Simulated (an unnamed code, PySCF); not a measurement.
# What PBE cost for C2H6AsNSi

C2H6AsNSi (SMILES N#CC[AsH][SiH3]) has 11 atoms, and is taken here as neutral and with spin multiplicity 1.

Neighbour distances include: Si–As 2.34 Å, C–As 2.01 Å, C–N 1.14 Å, C–C 1.43 Å. Single points with forces, run with PySCF 2.14.0. Hardware for each run: 1 thread of an Intel Xeon at 2.5 GHz (Skylake/Cascade Lake).
- PBE (def2-SVP, 122 functions): 1.9 min; energy −2658.78768 hartree, HOMO–LUMO gap 5.31 eV, dipole 3.64 D
- HF (def2-SVP, 122 functions): 38 s; energy −2656.32465 hartree, HOMO–LUMO gap 13.11 eV, dipole 4.20 D
- B3LYP (6-31G*, 111 functions; Cartesian functions): 2.1 min; energy −2659.67635 hartree, HOMO–LUMO gap 6.83 eV, dipole 3.84 D
- PBE0 (def2-SVP, 122 functions): 2.4 min; energy −2658.89438 hartree, HOMO–LUMO gap 7.27 eV, dipole 3.83 D
- PBE0 (aug-cc-pVDZ, 186 functions): 5.8 min; energy −2659.34839 hartree, HOMO–LUMO gap 6.96 eV, dipole 4.11 D

With matching settings and hardware, PBE0/def2-SVP took about 1.2 times as long as PBE/def2-SVP. No ratio to PBE/def2-SVP is drawn for B3LYP/6-31G* or PBE0/aug-cc-pVDZ, since the runs differ in settings.

The geometry is the same as above. Single point, run with the unnamed code. Settings: def2-QZVPP (510 functions), RPA@PBE (17 frozen orbitals), on 4 threads of an Arm Neoverse V2. Result: energy −2658.72990 hartree, correlation energy −1.88895 hartree.

The RPA@PBE/def2-QZVPP run was launched with `dft run input.yaml --threads 4 --pin off --max-ram 10800MiB --backend cpu --events-out ev --progress --plain --runs-dir out`.

Each time is the wall time of a single run on a shared host, where other jobs can slow it. The unnamed code was a development build of December 2026. The results hold for the settings shown, and need not be converged.
